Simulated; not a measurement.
# BSi2H3F at 2 levels of theory: results, times and hardware

BSi2H3F (SMILES [BH3-][Si]#[Si]F) has 7 atoms, and is taken here with a charge of −1 and with spin multiplicity 1. A run at the r²SCAN-D4/def2-SVPD level (115 basis functions) finished in 1.1 s, on 2 threads of an Intel Xeon 6975P-C (Granite Rapids). Every run below took under ten seconds.

Neighbour distances: Si–Si 2.17 Å, Si–F 1.77 Å, B–Si 1.96 Å, B–H 1.22 to 1.24 Å. Single points, computed with an electronic-structure code. Each one ran with 2 threads of an Intel Xeon 6975P-C (Granite Rapids).
- r²SCAN-D4 (def2-SVPD, 115 functions; no search from other starts): 1.1 s; energy −705.10393 hartree, HOMO–LUMO gap 0.86 eV
- HF (STO-3G, 31 functions): 0.14 s; energy −695.08494 hartree

No ratio is drawn from the two times, since the runs differ in settings.

The r²SCAN-D4/def2-SVPD run was launched with `dft run input.yaml --threads 2 --pin off --max-ram 4350MiB --events-out events.jsonl --progress --plain --runs-dir runs`.

Each time is the wall time of a single run on a shared host, where other jobs can slow it. The program was a development build of December 2026, and later builds may differ in speed. Unless noted, its times include a search for a lower state from other starts. Results belong to these settings; their convergence is not shown here.
